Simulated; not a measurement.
# BeSiAs2: results and run times by method

The system is a crystal of composition BeSiAs2. A relaxation of cell and atoms at the r²SCAN+rVV10 level (8 atoms, 6×6×6 k mesh) took 39 s, on 4 threads of an Arm Neoverse V2.

Starting cell: 8 atoms, space group I4/mcm, edges of 5.532 Å, angles of 106.9°, 106.9° and 114.8°, 16.18 Å³ per atom. Relaxation of cell and atoms, run with an electronic-structure code. Further output: fields on a grid. Settings: plane waves to 500 eV with PAW; a 6×6×6 k mesh; no spin polarisation. r²SCAN+rVV10 took 39 s on 4 threads of an Arm Neoverse V2. Result: relaxed volume 17.02 Å³/atom, no gap.

Starting cell: 8 atoms, space group P1, edges of 5.545, 5.570 and 5.555 Å, angles of 108.4°, 106.7° and 114.3°, 16.25 Å³ per atom. Relaxation of cell and atoms, run with an electronic-structure code. Settings: plane waves to 420 eV with PAW; a 4×4×4 k mesh; no spin polarisation. PBEsol took 2.4 min on 4 threads of an Arm Neoverse V2. Result: relaxed volume 18.78 Å³/atom, no gap.

The r²SCAN+rVV10 run was launched with `dft run input.yaml --threads 4 --pin off --max-ram 4608MiB --backend cpu --events-out ev --progress --plain --runs-dir out`.

Times are wall-clock times, each measured once on a shared host, where other jobs can slow it. The program was a development build of December 2026, and later builds may differ in speed. The results hold for the settings shown, and need not be converged.
